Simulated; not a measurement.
# How long does HSE06 take for ZnGa96N96?

The system is a supercell of composition ZnGa96N96. A run at the HSE06 level (193 atoms, 1×1×1 shifted k mesh) finished in 3.9 min, on one NVIDIA GB200 GPU and 8 threads of an Arm Neoverse V2.

Cell: 193 atoms, edges of 12.731, 16.538 and 10.371 Å, angles of 90°, 11.31 Å³ per atom. Single point with forces, populations and analysis of states, computed with an electronic-structure code. Settings: plane waves to 420 eV with PAW; a 1×1×1 shifted k mesh; no spin polarisation; symmetry off. HSE06 took 3.9 min on one NVIDIA GB200 GPU and 8 threads of an Arm Neoverse V2. Result: gap 0.70 eV, largest force 0.061 eV/Å.

At one k point in this cell, the results of HSE06 may be off.

Starting cell: 193 atoms, edges of 12.731, 16.538 and 10.371 Å, angles of 90°, 11.31 Å³ per atom. Its atoms' positions may differ from those above. Relaxation of the atoms, computed with an electronic-structure code. Further output: populations. Settings: plane waves to 420 eV with PAW; a 1×1×1 shifted k mesh; no spin polarisation; symmetry off. PBEsol took 14 s on one NVIDIA GB200 GPU and 8 threads of an Arm Neoverse V2. Result: gap 0.56 eV.

The HSE06 run was launched with `dft run in.yaml --threads 8 --pin off --max-ram 118750MiB --runs-dir r --events-out ev --progress --plain --backend cuda --devices 0, --max-vram 170GiB`.

Each time is the wall time of a single run on a host shared with other jobs, which makes it rough. Other jobs may have used the GPU too. The times of the program are those of a development build of December 2026. Gaps lie between the cell's highest filled and lowest empty level on the k mesh. The results hold for the settings shown, and need not be converged.
